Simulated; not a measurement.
# SrMg14BiO16 at 2 levels of theory: results, times and hardware

The system is a periodic cell of composition SrMg14BiO16. A run at the r²SCAN level (32 atoms, 8×4×4 k mesh) took 4.5 min, on 4 threads of an Arm Neoverse N1. Every run below took under five minutes.

Cell: 32 atoms, space group Pmmm, edges of 4.534, 8.801 and 8.991 Å, angles of 90°, 11.21 Å³ per atom. Single point with forces, stress and populations, run with an electronic-structure code. Settings: plane waves to 420 eV with PAW; an 8×4×4 k mesh; no spin polarisation. PBE took 2.3 min on 4 threads of an Arm Neoverse N1. Result: no gap, pressure −0.4 GPa, largest force 0.059 eV/Å.

Another cell: 32 atoms, space group Pmmm, edges of 4.613, 8.864 and 9.371 Å, angles of 90°, 11.97 Å³ per atom. Single point with forces and stress, run with an electronic-structure code. Settings: plane waves to 500 eV with PAW; an 8×4×4 k mesh; no spin polarisation. r²SCAN took 4.5 min on 4 threads of an Arm Neoverse N1. Result: no gap, pressure −7.6 GPa, largest force 7.076 eV/Å.

The forces show that the atoms are well away from equilibrium.

The r²SCAN run was launched with `dft run input.yaml --threads 4 --pin off --max-ram 7168MiB --backend cpu --events-out ev --progress --plain --runs-dir out`.

Times are wall-clock times, each measured once on a host shared with other jobs, which makes it rough. The program was a development build of December 2026, and later builds may differ in speed. The results hold for the settings shown, and need not be converged.
